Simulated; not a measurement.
# How long does CCSD(T) take for CH2BeSi?

CH2BeSi (SMILES [BeH][C]#[SiH]) has 5 atoms, and is taken here as neutral and with spin multiplicity 1. A run at the CCSD(T)/def2-TZVPP level (120 basis functions) needed 21 s, on 1 thread of an Intel Xeon at 2.5 GHz (Skylake/Cascade Lake).

Neighbour distances: Si–C 1.64 Å, Be–C 1.63 Å, Si–H 1.48 Å, Be–H 1.33 Å. Single points, run with an electronic-structure code. Each run used 1 thread of an Intel Xeon at 2.5 GHz (Skylake/Cascade Lake).

| Method | Basis | Energy (hartree) | Correlation energy (hartree) | HOMO–LUMO gap (eV) | Dipole (D) | Wall time | Notes |
| --- | --- | --- | --- | --- | --- | --- | --- |
| PBE0 | def2-TZVPD (120 functions) | −343.21851 | – | 3.88 | 2.94 | 5.7 s | also forces |
| CCSD(T) | def2-TZVPP (120 functions) | −342.86695 | −0.39576 | – | – | 21 s | 6 frozen orbitals |

No cost ratio is given, since the runs differ in settings.

Another geometry was used too. Neighbour distances: Si–C 1.69 Å, Be–C 1.65 Å, Si–H 1.45 Å, Be–H 1.29 Å. Single point, run with an electronic-structure code. Settings: def2-SVP (51 functions); no search from other starts. r²SCAN-D4 took 1.8 s on 1 thread of an Intel Xeon at 2.5 GHz (Skylake/Cascade Lake). Result: energy −343.19603 hartree.

The CCSD(T)/def2-TZVPP run was launched with `dft run input.yaml --threads 1 --pin off --max-ram 2610MiB --events-out events.jsonl --progress --plain --runs-dir runs`.

Times are wall-clock times, each measured once on a host shared with other jobs, which makes it rough. The times of the program are those of a development build of December 2026. Unless noted, its times include a search for a lower state from other starts. Results belong to these settings; their convergence is not shown here.
